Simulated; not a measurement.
# How long does PBE0 take for C8H2?

C8H2 has 10 atoms, and is taken here with a charge of +1 and with spin multiplicity 2. A run at the PBE0-D4/def2-SVP level (122 basis functions) needed 4.0 s, on 4 threads of an Arm Neoverse V2. Every run below took under a minute.

Neighbour distances: C–C 1.22 to 1.32 Å, C–H 1.07 Å. Single points, run with an electronic-structure code. Settings: unrestricted. Hardware for each run: 4 threads of an Arm Neoverse V2.

| Method | Basis | Energy (hartree) | Wall time | Notes |
| --- | --- | --- | --- | --- |
| LDA | def2-TZVPP | −302.78680 | 4.3 s |  |
| PBE-D4 | def2-TZVPP | −305.23065 | 7.5 s |  |
| r²SCAN-D4 | def2-TZVPP | −305.42636 | 18 s |  |
| B3LYP-D4 | def2-TZVPP | −305.62066 | 13 s |  |
| PBE0-D4 | def2-SVP (122 functions) | −304.88508 | 4.0 s |  |
| ωB97M-V | def2-TZVPP | −305.47427 | 56 s |  |
| B2PLYP | def2-TZVPP | −305.33757 | 32 s | 8 frozen orbitals |

No ratio to PBE-D4/def2-TZVPP is drawn for the higher levels, because of different settings or searches for a lower state.

The PBE0-D4/def2-SVP run was launched with `dft run input.yaml --threads 4 --pin off --max-ram 10240MiB --backend cpu --events-out ev --progress --plain --runs-dir out`.

Each time is the wall time of a single run on a shared host, where other jobs can slow it. The times of the program are those of a development build of December 2026. Unless noted, its times include a search for a lower state from other starts. Results belong to these settings; their convergence is not shown here.
